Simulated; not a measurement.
# Mg5Te5: results and run times by method

Mg5Te5 has 10 atoms, and is taken here as neutral and with spin multiplicity 1. A run at the RPA@PBE/def2-SVP level (220 basis functions) took 27 s, on 4 threads of an Arm Neoverse V2, building on an earlier run.

Neighbour distances: Mg–Te 2.57 to 2.83 Å, Mg–Mg 3.09 to 3.33 Å. Single points, computed with an electronic-structure code. Settings: no search from other starts; core potential; started from an earlier run. Each run used 4 threads of an Arm Neoverse V2.
- PBE-D4 (def2-SVP, 220 functions): 9.0 s; energy −2340.07042 hartree, HOMO–LUMO gap 1.75 eV
- r²SCAN-D4 (def2-TZVP, 410 functions): 40 s; energy −2341.51994 hartree, HOMO–LUMO gap 2.30 eV
- PBE0-D4 (def2-SVP, 220 functions): 18 s; energy −2340.27134 hartree, HOMO–LUMO gap 3.24 eV
- MP2 (def2-SVP, 220 functions; 25 frozen orbitals): 15 s; energy −2334.02496 hartree, correlation energy −0.77799 hartree
- RPA@PBE (def2-SVP, 220 functions; 25 frozen orbitals): 27 s; energy −2334.39589 hartree, correlation energy −1.23573 hartree

No ratio to PBE-D4/def2-SVP is drawn for the higher levels, because of different settings or a start from an earlier run.

The RPA@PBE/def2-SVP run was launched with `dft run in.yaml --threads 4 --pin off --events-out ev --progress --plain --max-ram 6963MiB`.

Each time is the wall time of a single run on a shared host, where other jobs can slow it. The times of the program are those of a development build of December 2026. Results belong to these settings; their convergence is not shown here.
